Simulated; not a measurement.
# What r²SCAN and CCSD(T) cost for C6H4O2

C6H4O2 (SMILES C#Cc1ccc(O)o1) has 12 atoms, and is taken here as neutral and with spin multiplicity 1. A run at the CCSD(T)/def2-SVP level (132 basis functions) took 56 s, on 2 threads of an Intel Xeon at 2.5 GHz (Skylake/Cascade Lake).

Neighbour distances: C–O 1.34 to 1.39 Å, C–C 1.22 to 1.43 Å, O–H 0.97 Å, C–H 1.07 to 1.09 Å. Single points, computed with an electronic-structure code. Each run used 2 threads of an Intel Xeon at 2.5 GHz (Skylake/Cascade Lake).

| Method | Basis | Energy (hartree) | Correlation energy (hartree) | Wall time | Notes |
| --- | --- | --- | --- | --- | --- |
| MP2 | def2-TZVPP (304 functions) | −380.69685 | −1.38813 | 34 s | 8 frozen orbitals |
| CCSD(T) | def2-SVP (132 functions) | −380.07552 | −1.20474 | 56 s | 8 frozen orbitals |

No cost ratio is given, since the runs differ in settings.

Another geometry was used too. Neighbour distances: C–O 1.33 to 1.37 Å, C–C 1.20 to 1.41 Å, O–H 0.96 Å, C–H 1.05 to 1.07 Å. Single point, run with an electronic-structure code. Settings: def2-SVP (132 functions); no search from other starts. r²SCAN-D4 took 4.5 s on 2 threads of an Intel Xeon at 2.5 GHz (Skylake/Cascade Lake). Result: energy −380.90308 hartree, HOMO–LUMO gap 3.95 eV.

The CCSD(T)/def2-SVP run was launched with `dft run input.yaml --threads 2 --pin off --max-ram 5220MiB --events-out events.jsonl --progress --plain --runs-dir runs`.

Times are wall-clock times, each measured once on a host shared with other jobs, which makes it rough. The program was a development build of December 2026, and later builds may differ in speed. Unless noted, its times include a search for a lower state from other starts. The results hold for the settings shown, and need not be converged.
